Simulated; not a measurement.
# C2H9NSn: results and run times by method

C2H9NSn (SMILES CN[CH2][SnH3]) has 13 atoms, and is taken here as neutral and with spin multiplicity 1. A run at the CCSD(T)/def2-TZVPP level (269 basis functions) took 5.4 min, on 4 threads of an Arm Neoverse V1. Every run below took under ten minutes.

Neighbour distances include: Sn–C 2.15 Å, C–N 1.45 Å, Sn–H 1.71 Å, N–H 1.01 Å. Single points, computed with an electronic-structure code. Settings: core potential. Each one ran with 4 threads of an Arm Neoverse V1.

| Method | Basis | Energy (hartree) | Correlation energy (hartree) | HOMO–LUMO gap (eV) | Dipole (D) | Wall time | Notes |
| --- | --- | --- | --- | --- | --- | --- | --- |
| PBE-D4 | def2-TZVPP (269 functions) | −350.50052 | – | 4.68 | 1.29 | 3.0 s | also forces |
| r²SCAN-D4 | def2-TZVPP (269 functions) | −350.68239 | – | 5.41 | 1.30 | 6.0 s | also forces |
| B3LYP-D4 | def2-TZVPP (269 functions) | −350.78383 | – | 6.33 | 1.31 | 5.5 s | also forces |
| PBE0-D4 | def2-TZVPP (269 functions) | −350.53213 | – | 6.80 | – | 3.4 s |  |
| ωB97X-V | def2-TZVPP (269 functions) | −350.62959 | – | 10.91 | – | 9.5 s |  |
| B2PLYP | def2-TZVPP (269 functions) | −350.34788 | – | – | – | 7.0 s | 7 frozen orbitals |
| MP2 | def2-QZVPP (523 functions) | −349.94612 | −1.15948 | – | – | 30 s | 7 frozen orbitals |
| CCSD(T) | def2-TZVPP (269 functions) | −349.76056 | −0.98247 | – | – | 5.4 min | 7 frozen orbitals |

At the same numerical settings on the same kind of machine, r²SCAN-D4/def2-TZVPP took about 2.0 times as long as PBE-D4/def2-TZVPP, and B3LYP-D4/def2-TZVPP about 1.8 times. No ratio to PBE-D4/def2-TZVPP is drawn for the other higher levels, since the runs differ in settings.

The CCSD(T)/def2-TZVPP run was launched with `dft run in.yaml --threads 4 --pin off --events-out ev --progress --plain --max-ram 10444MiB`.

Each time is the wall time of a single run on a host shared with other jobs, which makes it rough. The times of the program are those of a development build of December 2026. Unless noted, its times include a search for a lower state from other starts. The results hold for the settings shown, and need not be converged.
